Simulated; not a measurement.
# How long does r²SCAN take for Lu2MoAu2N?

The system is a crystal of composition Lu2MoAu2N. A run at the r²SCAN level (6 atoms, 12×12×4 k mesh) finished in 45 s, on 1 thread of an AMD EPYC 9R45 (Zen 5). Every run below took under five minutes.

Cell: 6 atoms, space group P3m1, edges of 3.299, 3.299 and 11.389 Å, angles of 90°, 90° and 120°, 17.89 Å³ per atom. Single points with forces and stress, computed with an electronic-structure code. Settings: a 12×12×4 k mesh; no spin polarisation. Hardware for each run: 1 thread of an AMD EPYC 9R45 (Zen 5).

| Method | Basis | Gap (eV) | Pressure (GPa) | Largest force (eV/Å) | Wall time | Notes |
| --- | --- | --- | --- | --- | --- | --- |
| PBE | PAW, 420 eV | none | 0.0 | 0.003 | 84 s | also bands on a path, DOS, Bader charges, populations and fields on a grid |
| r²SCAN | PAW, 500 eV | none | −2.5 | 0.231 | 45 s |  |

No cost ratio is given, since the runs differ in settings.

The r²SCAN run was launched with `dft run input.yaml --threads 1 --pin off --max-ram 2560MiB --backend cpu --events-out ev --progress --plain --runs-dir out`.

Each time is the wall time of a single run on a host shared with other jobs, which makes it rough. The times of the program are those of a development build of December 2026. The results hold for the settings shown, and need not be converged.
